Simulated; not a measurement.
# What BLYP and MP2 cost for FeB6

FeB6 has 7 atoms, and is taken here with a charge of −1 and with spin multiplicity 2. A run at the MP2/def2-TZVPD level (270 basis functions) needed 28 s, on 4 threads of an Intel Xeon 6975P-C (Granite Rapids), building on an earlier run. Every run below took under five minutes.

Neighbour distances: Fe–B 1.98 to 2.08 Å, B–B 1.59 to 1.72 Å. Single points, run with an electronic-structure code. Settings: def2-TZVPD (270 functions); unrestricted; no search from other starts; started from an earlier run. Each one ran with 4 threads of an Intel Xeon 6975P-C (Granite Rapids).

| Method | Energy (hartree) | Correlation energy (hartree) | Wall time | Notes |
| --- | --- | --- | --- | --- |
| BLYP-D4 | −1412.74447 | – | 13 s |  |
| revPBE-D4 | −1412.63495 | – | 12 s |  |
| r²SCAN-D4 | −1412.61255 | – | 24 s |  |
| PBE0-D4 | −1412.26868 | – | 20 s |  |
| ωB97X-V | −1412.48090 | – | 64 s |  |
| MP2 | −1411.30403 | −1.01007 | 28 s | 11 frozen orbitals |

No ratio to BLYP-D4 is drawn for the higher levels, because of a start from an earlier run. The highest filled level lies above zero in at least one run, where the extra charge is then held only by the finite basis. ⟨S²⟩ of the unrestricted determinant reaches 3.80, against 0.75 for a pure spin state.

The MP2 run was launched with `dft run in.yaml --threads 4 --pin off --events-out ev --progress --plain --max-ram 4787MiB`.

Times are wall-clock times, each measured once on a shared host, where other jobs can slow it. The times of the program are those of a development build of December 2026. Results belong to these settings; their convergence is not shown here.
